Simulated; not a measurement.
# How long does CCSD(T) take for C4H4O2Zr?

C4H4O2Zr (SMILES C#[C][Zr]([OH])([OH])[C]#C) has 11 atoms, and is taken here as neutral and with spin multiplicity 1. A run at the CCSD(T)/def2-TZVPP level (298 basis functions) needed 5.5 s, on one NVIDIA H100 GPU and 2 threads of an AMD EPYC 7R13 (Zen 3). Every run below took under a minute.

Neighbour distances include: Zr–O 1.90 Å, Zr–C 2.20 Å, C–C 1.22 Å, O–H 0.95 Å. Single points, computed with an electronic-structure code. Settings: def2-TZVPP (298 functions); core potential.

| Method | Energy (hartree) | Correlation energy (hartree) | HOMO–LUMO gap (eV) | Dipole (D) | Wall time | Hardware | Notes |
| --- | --- | --- | --- | --- | --- | --- | --- |
| LDA | −349.86880 | – | 4.04 | – | 1.6 s | 4 threads, Arm Neoverse V2 |  |
| BLYP-D4 | −352.41859 | – | 4.03 | – | 2.9 s | 4 threads, Arm Neoverse V2 |  |
| B97M-V | −352.46357 | – | 4.45 | – | 14 s | 4 threads, Arm Neoverse V2 |  |
| r²SCAN-D4 | −352.35043 | – | 4.48 | 2.36 | 6.5 s | 4 threads, Arm Neoverse V2 | also forces |
| BHLYP-D4 | −352.24076 | – | 7.97 | – | 4.3 s | 4 threads, Arm Neoverse V2 |  |
| HSE06-D4 | −352.10767 | – | 5.27 | – | 4.1 s | 4 threads, Arm Neoverse V2 |  |
| PBE0-D4 | −352.12456 | – | 6.05 | – | 3.8 s | 4 threads, Arm Neoverse V2 |  |
| PBE-QIDH | −352.01462 | – | – | – | 8.0 s | 4 threads, Arm Neoverse V2 | 6 frozen orbitals |
| MP2 | −351.65812 | −1.42370 | – | – | 5.5 s | 4 threads, Arm Neoverse V2 | 6 frozen orbitals |
| RPA@PBE | −352.32625 | −2.18291 | – | – | 9.5 s | 4 threads, Arm Neoverse V2 | 6 frozen orbitals |
| CCSD(T) | −351.73779 | −1.50337 | – | – | 5.5 s | 1 × NVIDIA H100 + 2 threads, AMD EPYC 7R13 (Zen 3) | 6 frozen orbitals |

At the same numerical settings on the same kind of machine, PBE-QIDH took about 5.2 times as long as LDA, MP2 about 3.6 times and RPA@PBE about 6.1 times. No ratio to LDA is drawn for r²SCAN-D4 or CCSD(T), since the runs differ in hardware or settings. MP2 gives 95 % of the correlation energy of CCSD(T).

The CCSD(T) run was launched with `dft run in.yaml --threads 2 --pin off --events-out ev --progress --plain --max-ram 22528MiB --backend cuda --devices 0, --max-vram 18GiB`.

Each time is the wall time of a single run on a host shared with other jobs, which makes it rough. Other jobs may have used the GPU too. The times of the program are those of a development build of December 2026. Unless noted, its times include a search for a lower state from other starts. The results hold for the settings shown, and need not be converged.
